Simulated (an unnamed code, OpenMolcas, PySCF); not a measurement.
# C4H9ClO at 15 levels of theory: results, times and hardware

C4H9ClO (SMILES CCOCCCl) has 15 atoms, and is taken here as neutral and with spin multiplicity 1. A run at the CCSD(T)/def2-TZVPP level (323 basis functions) finished in 7.0 s in the unnamed code, on one NVIDIA H100 GPU and 2 threads of an AMD EPYC 7R13 (Zen 3).

Neighbour distances: C–Cl 1.78 Å, C–O 1.40 to 1.41 Å, C–C 1.51 to 1.52 Å, C–H 1.09 to 1.10 Å. Single points, run with the unnamed code. Hardware for each run: one NVIDIA H100 GPU and 2 threads of an AMD EPYC 7R13 (Zen 3).

| Method | Basis | Energy (hartree) | Correlation energy (hartree) | HOMO–LUMO gap (eV) | Dipole (D) | Wall time | Notes |
| --- | --- | --- | --- | --- | --- | --- | --- |
| LDA | def2-TZVPP (323 functions) | −689.84240 | – | 5.63 | – | 3.2 s |  |
| BLYP-D4 | def2-TZVPP (323 functions) | −693.27432 | – | 5.75 | – | 2.0 s |  |
| B97M-V | def2-TZVPP (323 functions) | −693.22235 | – | 6.52 | – | 3.7 s |  |
| r²SCAN-D4 | def2-TZVPP (323 functions) | −693.19619 | – | 6.41 | 1.95 | 3.5 s | also forces |
| BHLYP-D4 | def2-TZVPP (323 functions) | −693.23342 | – | 10.71 | – | 2.4 s |  |
| HSE06-D4 | def2-TZVPP (323 functions) | −692.92284 | – | 7.56 | – | 3.9 s |  |
| PBE0-D4 | def2-TZVPP (323 functions) | −692.94451 | – | 8.34 | – | 2.1 s |  |
| PBE-QIDH | def2-TZVPP (323 functions) | −692.82175 | – | – | – | 2.8 s | 10 frozen orbitals |
| MP2 | def2-QZVPP (625 functions) | −692.39574 | −1.20431 | – | – | 4.8 s | 10 frozen orbitals |
| RPA@PBE | def2-TZVPP (323 functions) | −692.94843 | −1.84498 | – | – | 3.3 s | 10 frozen orbitals |
| CCSD(T) | def2-TZVPP (323 functions) | −692.39690 | −1.22924 | – | – | 7.0 s | 10 frozen orbitals |

No ratio to LDA/def2-TZVPP is drawn for the higher levels, because of different settings or a GPU on a shared host.

Another geometry was used too. Neighbour distances: C–Cl 1.78 Å, C–O 1.40 to 1.42 Å, C–C 1.52 to 1.53 Å, C–H 1.09 to 1.10 Å. Single points, computed with PySCF 2.14.0. Settings: 6-31G* (106 functions). Hardware for each run: 1 thread of an Intel Xeon at 2.7 GHz.

| Method | Energy (hartree) | Correlation energy (hartree) | HOMO–LUMO gap (eV) | Dipole (D) | Notes |
| --- | --- | --- | --- | --- | --- |
| PBE | −692.73328 | – | 5.75 | 2.08 |  |
| r²SCAN | −693.05580 | – | 6.39 | 2.17 |  |
| B3LYP | −693.24714 | – | 7.97 | 2.08 |  |
| CCSD(T) | −691.94871 | −0.90926 | – | – | 10 frozen orbitals |

The geometry is the same as just above. Single points, computed with OpenMolcas 26.06. Hardware for each run: 1 thread of an Arm Neoverse V1.

| Method | Basis | Energy (hartree) | Correlation energy (hartree) | HOMO–LUMO gap (eV) | Dipole (D) | Notes |
| --- | --- | --- | --- | --- | --- | --- |
| PW91 | aug-pcseg-1 (223 functions) | −693.10120 | – | 5.32 | 2.02 | RICD fitting |
| CCSD(T) | 6-31G* (106 functions) | −691.94871 | −0.90926 | – | – | 10 frozen orbitals; Cholesky decomposition |

The CCSD(T)/def2-TZVPP run was launched with `dft run in.yaml --threads 2 --pin off --events-out ev --progress --plain --max-ram 22528MiB --backend cuda --devices 0, --max-vram 18GiB`.

Times are wall-clock times, each measured once on a host shared with other jobs, which makes it rough. Other jobs may have used the GPU too. The times of the unnamed code are those of a development build of December 2026. Unless noted, its times include a search for a lower state from other starts. The results hold for the settings shown, and need not be converged.
